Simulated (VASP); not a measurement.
# How long does HSE06 take for Ta3Bi?

The system is a crystal of composition Ta3Bi. A run at the HSE06 level (4 atoms, 3×3×3 k mesh) needed 8.8 min in VASP, with 1 MPI rank on an Intel Xeon Platinum 8488C (Sapphire Rapids). Every run below took under ten minutes.

Cell: 4 atoms, space group Pm-3m, edges of 4.426 Å, angles of 90°, 21.68 Å³ per atom. Single points, run with VASP 6.6.1. Settings: no spin polarisation.

| Method | Basis | k mesh | Gap (eV) | Pressure (GPa) | Wall time | Hardware | Notes |
| --- | --- | --- | --- | --- | --- | --- | --- |
| PBE | PAW (Bi_d, Ta_pv), 500 eV | 8×8×8 | none | −13.6 | 30 s | 1 MPI rank, Intel Xeon |  |
| HSE06 | PAW (Bi_d, Ta_pv), 400 eV | 3×3×3 | 0.58 | −18.8 | 8.8 min | 1 MPI rank, Intel Xeon Platinum 8488C (Sapphire Rapids) | also fields on a grid |

No cost ratio is given, since the runs differ in hardware and settings. The time of HSE06 includes a first step with PBE, which took 7.0 s. A busy host probably lengthened the run of HSE06.

Each step of the HSE06 run was launched with `mpirun -np 1 vasp_std > vasp.out`.

Times are wall-clock times, each measured once on a host shared with other jobs, which makes it rough. Gaps are read on the k mesh, which can miss the band edges. Results belong to these settings; their convergence is not shown here.
